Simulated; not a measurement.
# What PBE and CCSDT(Q) cost for GaBr

GaBr has 2 atoms, and is taken here with a charge of −1 and with spin multiplicity 6, which need not be its ground state. A run at the CCSDT(Q)/aug-cc-pVDZ level (72 basis functions) took 4.7 min, on 1 thread of an Arm Neoverse N1. Every run below took under five minutes.

Neighbour distances: Ga–Br 2.42 Å. Single points, run with an electronic-structure code. Each one ran with 1 thread of an Arm Neoverse N1.

| Method | Basis | Energy (hartree) | Correlation energy (hartree) | Wall time | Notes |
| --- | --- | --- | --- | --- | --- |
| PBE | aug-cc-pVDZ (72 functions) | −4498.02922 | – | 38 s | unrestricted |
| revPBE | aug-cc-pVDZ (72 functions) | −4498.34998 | – | 33 s | unrestricted |
| r²SCAN | aug-cc-pVDZ (72 functions) | −4498.68309 | – | 2.2 min | unrestricted; also forces |
| HF | aug-cc-pVDZ (72 functions) | −4495.41888 | – | 34 s | unrestricted |
| B3LYP | aug-cc-pVDZ (72 functions) | −4498.77739 | – | 64 s | unrestricted |
| CAM-B3LYP | aug-cc-pVDZ (72 functions) | −4498.93564 | – | 15 s | unrestricted |
| PBE0 | aug-cc-pVDZ (72 functions) | −4498.15996 | – | 54 s | unrestricted; also forces |
| B2PLYP | aug-cc-pVDZ (72 functions) | −4497.85556 | – | 49 s | 28 frozen orbitals; unrestricted |
| MP2 | 6-31G* (70 functions) | −4495.31125 | −0.45924 | 11 s | 18 frozen orbitals; restricted open-shell |
| RPA@PBE | aug-cc-pVDZ (72 functions) | −4495.64731 | −0.26588 | 49 s | 28 frozen orbitals; unrestricted |
| CCSD(T) | aug-cc-pVDZ (72 functions) | −4495.57213 | −0.15326 | 3.1 min | 28 frozen orbitals; unrestricted; also forces |
| CCSDT(Q) | aug-cc-pVDZ (72 functions) | −4495.57321 | −0.15433 | 4.7 min | 28 frozen orbitals; unrestricted |

No ratio to PBE/aug-cc-pVDZ is drawn for the higher levels, because of different settings or searches for a lower state. The highest filled level lies above zero in at least one run, where the extra charge is then held only by the finite basis. CCSDT(Q)/aug-cc-pVDZ lies 1.08 millihartree below CCSD(T)/aug-cc-pVDZ.

The CCSDT(Q)/aug-cc-pVDZ run was launched with `dft run in.yaml --threads 1 --pin off --events-out ev --progress --plain --max-ram 2393MiB`.

Times are wall-clock times, each measured once on a shared host, where other jobs can slow it. The program was a development build of December 2026, and later builds may differ in speed. Unless noted, its times include a search for a lower state from other starts. Results belong to these settings; their convergence is not shown here.
